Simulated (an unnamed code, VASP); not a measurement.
# AuTlS: results and run times by method

The system is a crystal of composition AuTlS. A relaxation of cell and atoms at the r²SCAN+rVV10 level (6 atoms, 6×6×4 k mesh) finished in 40 min in VASP, with 1 MPI rank on an AMD EPYC (Zen 5).

Starting cell: 6 atoms, space group P6_3/mmc, edges of 4.212, 4.212 and 9.103 Å, angles of 90°, 90° and 120°, 23.31 Å³ per atom. Relaxation of cell and atoms, run with VASP 6.6.1. Settings: plane waves to 550 eV with PAW (Au, S, Tl_d); a 6×6×4 k mesh; no spin polarisation. r²SCAN+rVV10 took 40 min with 1 MPI rank on an AMD EPYC (Zen 5). Result: relaxed volume 23.80 Å³/atom, no gap.

The time of r²SCAN+rVV10 includes a first relaxation with PBE, which took 4.2 min.

Starting cell: 6 atoms, space group P6_3/mmc, edges of 4.389, 4.389 and 10.166 Å, angles of 90°, 90° and 120°, 28.26 Å³ per atom. Relaxation of cell and atoms, run with the unnamed code. Further output: fields on a grid. Settings: plane waves to 420 eV with PAW; a 6×6×2 k mesh; no spin polarisation. PBEsol result: relaxed volume 23.31 Å³/atom, no gap.

Each step of the r²SCAN+rVV10 run was launched with `mpirun -np 1 vasp_std > vasp.out`.

Times are wall-clock times, each measured once on a host shared with other jobs, which makes it rough. The results hold for the settings shown, and need not be converged.
